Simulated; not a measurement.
# The cost of calculations on CH7GeMgS

CH7GeMgS has 11 atoms, and is taken here with a charge of +1 and with spin multiplicity 1. A run at the r²SCAN-D4/def2-SVP level (117 basis functions) finished in 1.9 s, on 2 threads of an Intel Xeon at 2.7 GHz. Every run below took under ten seconds.

Neighbour distances include: Ge–S 2.47 Å, Mg–Ge 2.86 Å, Mg–S 3.01 Å, C–S 1.82 Å. Single points, computed with an electronic-structure code. Each run used 2 threads of an Intel Xeon at 2.7 GHz.
- r²SCAN-D4 (def2-SVP, 117 functions; no search from other starts): 1.9 s; energy −2716.74555 hartree
- HF (STO-3G, 48 functions): 0.33 s; energy −2683.33518 hartree

No ratio is drawn from the two times, since the runs differ in settings.

The r²SCAN-D4/def2-SVP run was launched with `dft run input.yaml --threads 2 --pin off --max-ram 4350MiB --events-out events.jsonl --progress --plain --runs-dir runs`.

Times are wall-clock times, each measured once on a shared host, where other jobs can slow it. The times of the program are those of a development build of December 2026. Unless noted, its times include a search for a lower state from other starts. The results hold for the settings shown, and need not be converged.
